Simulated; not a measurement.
What r²SCAN and PBE0 cost for CClLiO

CClLiO (SMILES O=[C+][Li-][Cl]) has 4 atoms, and is taken here as neutral and with spin multiplicity 3, which need not be its ground state. A run at the PBE0/def2-TZVPD level (140 basis functions) needed 2.5 min, on 1 thread of an AMD EPYC (Zen 3).

Neighbour distances: Li–Cl 2.02 Å, C–O 1.12 Å, Li–C 2.20 Å. Single point, run with an electronic-structure code. Settings: def2-TZVPD (140 functions); unrestricted. PBE0 took 2.5 min on 1 thread of an AMD EPYC (Zen 3). Result: energy −580.68760 hartree.

A busy host probably lengthened the run of PBE0.

Another geometry was used too. Neighbour distances: Li–Cl 1.98 Å, C–O 1.12 Å, Li–C 2.17 Å. Single point, run with an electronic-structure code. Settings: def2-SVP (55 functions); unrestricted; no search from other starts. r²SCAN-D4 took 54 s on 1 thread of an AMD EPYC (Zen 3). Result: energy −580.59039 hartree.

The PBE0/def2-TZVPD run was launched with:
    dft run input.yaml --threads 1 --pin off --max-ram 2610MiB --events-out events.jsonl --progress --plain --runs-dir runs

Each time is the wall time of a single run on a shared host, where other jobs can slow it. The times of the program are those of a development build of December 2026. Unless noted, its times include a search for a lower state from other starts. The results hold for the settings shown, and need not be converged.
